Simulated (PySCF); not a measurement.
# C7H7Dy at 3 levels of theory: results, times and hardware

C7H7Dy has 15 atoms, and is taken here as neutral and with spin multiplicity 1. A run at the r²SCAN level (166 basis functions) finished in 20 s in PySCF, on 4 threads of an Arm Neoverse V2, building on an earlier run. Every run below took under a minute.

Neighbour distances: Dy–C 2.41 Å, C–C 1.43 Å, C–H 1.09 Å. Single points with forces, run with PySCF 2.14.0. Settings: Dy lcecp-1-SVP with ECP55, C def2-SVP, H def2-SVP (166 functions); density fitting; 9 f electrons in the core, outside the multiplicity; started from an earlier run. Each run used 4 threads of an Arm Neoverse V2.
- revPBE: 11 s; energy −307.77623 hartree, HOMO–LUMO gap 0.98 eV, dipole 7.04 D
- TPSS: 19 s; energy −307.87337 hartree, HOMO–LUMO gap 1.12 eV, dipole 7.20 D
- r²SCAN: 20 s; energy −307.66689 hartree, HOMO–LUMO gap 1.50 eV, dipole 7.55 D

No ratio to revPBE is drawn for TPSS or r²SCAN, because of a start from an earlier run.

The r²SCAN run was launched with `OMP_NUM_THREADS=4 python run.py`.

Each time is the wall time of a single run on a host shared with other jobs, which makes it rough. The results hold for the settings shown, and need not be converged.
